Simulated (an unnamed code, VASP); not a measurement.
# Timings for Cd7Zn5Te12: HSE06 and more

The system is an interface cell of composition Cd7Zn5Te12. A run at the HSE06 level (24 atoms, 4×4×1 k mesh) needed 79 s in the unnamed code, on one NVIDIA H100 GPU and 4 threads of an AMD EPYC 7R13 (Zen 3).

Cell: 24 atoms, edges of 4.589, 4.589 and 36.588 Å, angles of 90°. Single points with forces, populations and analysis of states, run with the unnamed code. Settings: a 4×4×1 k mesh; no spin polarisation. Each run used one NVIDIA H100 GPU and 4 threads of an AMD EPYC 7R13 (Zen 3).

| Method | Basis | Gap (eV) | Largest force (eV/Å) | Wall time |
| --- | --- | --- | --- | --- |
| r²SCAN | PAW, 500 eV | 1.26 | 0.051 | 11 s |
| HSE06 | PAW, 420 eV | 1.63 | 0.023 | 79 s |

No cost ratio is given, since the runs differ in settings.

The cell is the same as above. Single point with forces and stress, run with VASP 6.6.1. Settings: plane waves to 400 eV with PAW (Cd, Te, Zn); a 6×6×1 k mesh; no spin polarisation. PBEsol result: gap 0.65 eV, largest force 0.017 eV/Å.

The HSE06 run was launched with `dft run in.yaml --threads 4 --pin off --max-ram 42750MiB --runs-dir r --events-out ev --progress --plain --backend cuda --devices 0, --max-vram 37GiB`.

Each time is the wall time of a single run on a shared host, where other jobs can slow it. Other jobs may have used the GPU too. The times of the unnamed code are those of a development build of December 2026. Gaps lie between the cell's highest filled and lowest empty level on the k mesh. Results belong to these settings; their convergence is not shown here.
